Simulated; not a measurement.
# How long does r²SCAN take for B2OF?

B2OF has 4 atoms, and is taken here with a charge of +1 and with spin multiplicity 1. A run at the r²SCAN-D4/def2-SVP level (56 basis functions) needed 1.1 s, on 1 thread of an Arm Neoverse V2. Every run below took under ten seconds.

Neighbour distances: B–F 1.27 to 1.38 Å, B–O 1.17 Å. Single points, run with an electronic-structure code. Hardware for each run: 1 thread of an Arm Neoverse V2.

| Method | Basis | Energy (hartree) | Wall time | Notes |
| --- | --- | --- | --- | --- |
| r²SCAN-D4 | def2-SVP (56 functions) | −224.00445 | 1.1 s | no search from other starts |
| HF | STO-3G (20 functions) | −220.32037 | 0.08 s |  |

No ratio is drawn from the two times, since the runs differ in settings.

The r²SCAN-D4/def2-SVP run was launched with `dft run input.yaml --threads 1 --pin off --max-ram 2610MiB --events-out events.jsonl --progress --plain --runs-dir runs`.

Each time is the wall time of a single run on a shared host, where other jobs can slow it. The times of the program are those of a development build of December 2026. Unless noted, its times include a search for a lower state from other starts. The results hold for the settings shown, and need not be converged.
